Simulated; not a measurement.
# The cost of calculations on Si9H15

Si9H15 has 24 atoms, and is taken here with a charge of −1 and with spin multiplicity 3, which need not be its ground state. A run at the PBE0-D4/def2-TZVP level (423 basis functions) needed 80 s, on 4 threads of an Arm Neoverse V1. Every run below took under five minutes.

Neighbour distances: Si–Si 2.34 to 2.37 Å, Si–H 1.49 to 1.50 Å. Single points, computed with an electronic-structure code. Settings: def2-TZVP (423 functions); unrestricted; no search from other starts. Each one ran with 4 threads of an Arm Neoverse V1.
- BLYP-D4 (started from an earlier run): 33 s; energy −2614.54410 hartree
- PBE-D4 (started from an earlier run): 31 s; energy −2613.22996 hartree
- PBE0-D4: 80 s; energy −2613.48565 hartree

No ratio to PBE-D4 is drawn for PBE0-D4, since the runs differ in settings. The highest filled level lies above zero in at least one run, where the extra charge is then held only by the finite basis.

The PBE0-D4 run was launched with `dft run in.yaml --threads 4 --pin off --events-out ev --progress --plain --max-ram 6963MiB`.

Each time is the wall time of a single run on a host shared with other jobs, which makes it rough. The program was a development build of December 2026, and later builds may differ in speed. Results belong to these settings; their convergence is not shown here.
